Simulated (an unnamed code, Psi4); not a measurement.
# How long does CCSD(T) take for SbF3?

SbF3 has 4 atoms, and is taken here with a charge of +1 and with spin multiplicity 2. A run at the CCSD(T)/def2-QZVPP level (253 basis functions) finished in 22 s in the unnamed code, on one NVIDIA H100 GPU and 2 threads of an AMD EPYC 7R13 (Zen 3).

Neighbour distances: Sb–F 1.89 Å. Single points, run with the unnamed code. Settings: core potential.

| Method | Basis | Energy (hartree) | Correlation energy (hartree) | Wall time | Hardware | Notes |
| --- | --- | --- | --- | --- | --- | --- |
| PBE-D4 | def2-TZVPP (143 functions) | −539.31639 | – | 11 s | 2 threads, AMD EPYC 7R13 (Zen 3) | unrestricted |
| r²SCAN-D4 | def2-TZVPP (143 functions) | −539.56068 | – | 17 s | 2 threads, AMD EPYC 7R13 (Zen 3) | unrestricted |
| B3LYP-D4 | def2-TZVPP (143 functions) | −539.66096 | – | 3.1 s | 2 threads, AMD EPYC 7R13 (Zen 3) | unrestricted |
| PBE0-D4 | def2-TZVPP (143 functions) | −539.29890 | – | 3.4 s | 2 threads, AMD EPYC 7R13 (Zen 3) | unrestricted |
| ωB97M-V | def2-TZVPP (143 functions) | −539.47019 | – | 8.0 s | 2 threads, AMD EPYC 7R13 (Zen 3) | unrestricted |
| B2PLYP | def2-TZVPP (143 functions) | −539.21482 | – | 8.5 s | 2 threads, AMD EPYC 7R13 (Zen 3) | 7 frozen orbitals; unrestricted |
| RPA@r²SCAN | def2-TZVPP (143 functions) | −538.82084 | −1.51627 | 36 s | 2 threads, AMD EPYC 7R13 (Zen 3) | 7 frozen orbitals; restricted open-shell |
| CCSD(T) | def2-TZVPP (143 functions) | −538.46636 | −1.09318 | 6.5 s | 1 × NVIDIA H100 + 2 threads, AMD EPYC 7R13 (Zen 3) | 7 frozen orbitals; unrestricted |
| CCSD(T) | def2-QZVPP (253 functions) | −538.77326 | −1.37673 | 22 s | 1 × NVIDIA H100 + 2 threads, AMD EPYC 7R13 (Zen 3) | 7 frozen orbitals; unrestricted |

No ratio to PBE-D4/def2-TZVPP is drawn for the higher levels, because of different hardware or settings or searches for a lower state.

Another geometry was used too. Neighbour distances: Sb–F 1.95 Å. Single points, computed with Psi4 1.11. Settings: def2-SVPD (101 functions); unrestricted; core potential. Hardware for each run: 1 thread of an Intel Xeon Platinum 8488C (Sapphire Rapids).

| Method | Energy (hartree) | Notes |
| --- | --- | --- |
| BLYP | −539.15050 |  |
| TPSS | −539.12970 |  |
| PBE0 | −538.90205 | also forces |

The CCSD(T)/def2-QZVPP run was launched with `dft run in.yaml --threads 2 --pin off --events-out ev --progress --plain --max-ram 22528MiB --backend cuda --devices 0, --max-vram 18GiB`.

Times are wall-clock times, each measured once on a host shared with other jobs, which makes it rough. Other jobs may have used the GPU too. The times of the unnamed code are those of a development build of December 2026. Unless noted, its times include a search for a lower state from other starts. Results belong to these settings; their convergence is not shown here.
